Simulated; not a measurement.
# TiIF3 at 3 levels of theory: results, times and hardware

TiIF3 has 5 atoms, and is taken here with a charge of −1 and with spin multiplicity 2. A run at the PBE0-D4/def2-TZVPD level (227 basis functions) needed 12 s, on 4 threads of an Intel Xeon Platinum 8581C (Emerald Rapids), building on an earlier run. Every run below took under a minute.

Neighbour distances: Ti–I 2.57 Å, Ti–F 1.73 Å. Single points, run with an electronic-structure code. Settings: def2-TZVPD (227 functions); unrestricted; no search from other starts; core potential; started from an earlier run. Each one ran with 4 threads of an Intel Xeon Platinum 8581C (Emerald Rapids).

| Method | Energy (hartree) | Wall time |
| --- | --- | --- |
| PBE-D4 | −1446.67617 | 6.0 s |
| r²SCAN-D4 | −1447.15574 | 11 s |
| PBE0-D4 | −1446.71397 | 12 s |

No ratio to PBE-D4 is drawn for r²SCAN-D4 or PBE0-D4, because of a start from an earlier run. The highest filled level lies above zero in at least one run, where the extra charge is then held only by the finite basis.

The PBE0-D4 run was launched with `dft run in.yaml --threads 4 --pin off --events-out ev --progress --plain --max-ram 3916MiB`.

Times are wall-clock times, each measured once on a shared host, where other jobs can slow it. The times of the program are those of a development build of December 2026. Results belong to these settings; their convergence is not shown here.
